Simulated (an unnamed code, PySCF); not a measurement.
How long does CCSD(T) take for C5H3FO2?

C5H3FO2 (SMILES O=c1ccoc(F)c1) has 11 atoms, and is taken here as neutral and with spin multiplicity 1. A run at the CCSD(T)/def2-SVP level (127 basis functions) finished in 42 s in the unnamed code, on 2 threads of an Arm Neoverse V2.

Neighbour distances: C–F 1.31 Å, C–O 1.22 to 1.37 Å, C–C 1.35 to 1.48 Å, C–H 1.09 Å. Single points, computed with the unnamed code. Each run used 2 threads of an Arm Neoverse V2.

Method   Basis                       Energy (hartree)  Correlation energy (hartree)  Wall time  Notes
MP2      def2-TZVPP (290 functions)  −441.86308        −1.46761                      12 s       8 frozen orbitals
CCSD(T)  def2-SVP (127 functions)    −441.11914        −1.24689                      42 s       8 frozen orbitals

No cost ratio is given, since the runs differ in settings.

Another geometry was used too. Neighbour distances: C–F 1.33 Å, C–O 1.21 to 1.35 Å, C–C 1.34 to 1.47 Å, C–H 1.08 Å. TDDFT calculation with polarisability, run with PySCF 2.14.0 (with in-house routines). Settings: def2-SVPD (193 functions); density fitting; PBE0 (6 singlets and 2 triplets). Result: lowest singlet excitation 4.16 eV, HOMO–LUMO gap 6.06 eV.

Neighbour distances: C–F 1.33 Å, C–O 1.21 to 1.35 Å, C–C 1.34 to 1.47 Å, C–H 1.08 Å. Single point, computed with the unnamed code. Settings: def2-SVP (127 functions); no search from other starts. r²SCAN-D4 took 3.3 s on 2 threads of an Arm Neoverse V2. Result: energy −442.04056 hartree.

The CCSD(T)/def2-SVP run was launched with:
    dft run input.yaml --threads 2 --pin off --max-ram 4350MiB --events-out events.jsonl --progress --plain --runs-dir runs

Each time is the wall time of a single run on a shared host, where other jobs can slow it. The unnamed code was a development build of December 2026, and later builds may differ in speed. Unless noted, its times include a search for a lower state from other starts. The results hold for the settings shown, and need not be converged.
